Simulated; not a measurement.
# C22F14 at 5 levels of theory: results, times and hardware

C22F14 has 36 atoms, and is taken here with a charge of +1 and with spin multiplicity 2. A run at the B3LYP-D4/def2-SVP level (504 basis functions) took 77 s, on 8 threads of an AMD EPYC 7R43 (Zen 3), building on an earlier run. Every run below took under five minutes.

Neighbour distances: C–F 1.32 to 1.33 Å, C–C 1.37 to 1.46 Å. Single points, computed with an electronic-structure code. Settings: def2-SVP (504 functions); unrestricted; no search from other starts; density fitting.

| Method | Energy (hartree) | Wall time | Hardware | Notes |
| --- | --- | --- | --- | --- |
| PBE-D4 | −2231.92656 | 25 s | 8 threads, Intel Xeon Platinum 8259CL (Cascade Lake) | started from an earlier run |
| B3LYP-D4 | −2234.16781 | 77 s | 8 threads, AMD EPYC 7R43 (Zen 3) | started from an earlier run |
| BHLYP-D4 | −2233.10937 | 1.8 min | 8 threads, Intel Xeon Platinum 8259CL (Cascade Lake) | started from an earlier run |
| PBE0-D4 | −2231.89158 | 90 s | 8 threads, Intel Xeon Platinum 8259CL (Cascade Lake) |  |

No ratio to PBE-D4 is drawn for B3LYP-D4, BHLYP-D4 or PBE0-D4, because of different hardware or settings or a start from an earlier run.

The starting geometry is the same as above. Geometry optimisation, run with an electronic-structure code. Settings: def2-SVP (504 functions); unrestricted; no search from other starts; density fitting. r²SCAN-D4 took 84 s on 8 threads of an Intel Xeon Platinum 8259CL (Cascade Lake). Result: energy −2233.10318 hartree.

The B3LYP-D4 run was launched with `dft run in.yaml --threads 8 --pin off --events-out ev --progress --plain --max-ram 19148MiB`.

Each time is the wall time of a single run on a host shared with other jobs, which makes it rough. The times of the program are those of a development build of December 2026. Results belong to these settings; their convergence is not shown here.
